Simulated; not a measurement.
# Timings for Na3AgCl4: r²SCAN and HSE06

The system is an interface cell of composition Na3AgCl4. A run at the HSE06 level (8 atoms, 4×4×1 k mesh) needed 12 s, on 7 threads of an Arm Neoverse V2. Every run below took under a minute.

Cell: 8 atoms, edges of 3.852, 3.852 and 11.228 Å, angles of 90°. Single points with forces, populations and analysis of states, run with an electronic-structure code. Settings: a 4×4×1 k mesh; no spin polarisation. Each run used 7 threads of an Arm Neoverse V2.

| Method | Basis | Gap (eV) | Largest force (eV/Å) | Wall time |
| --- | --- | --- | --- | --- |
| r²SCAN | PAW, 500 eV | 2.60 | 0.120 | 1.7 s |
| HSE06 | PAW, 420 eV | 3.51 | 0.136 | 12 s |

No ratio is drawn from the two times, since the runs differ in settings.

The HSE06 run was launched with `dft run in.yaml --threads 7 --pin off --max-ram 13300MiB --runs-dir r --events-out ev --progress --plain`.

Times are wall-clock times, each measured once on a host shared with other jobs, which makes it rough. The times of the program are those of a development build of December 2026. Gaps lie between the cell's highest filled and lowest empty level on the k mesh. Results belong to these settings; their convergence is not shown here.
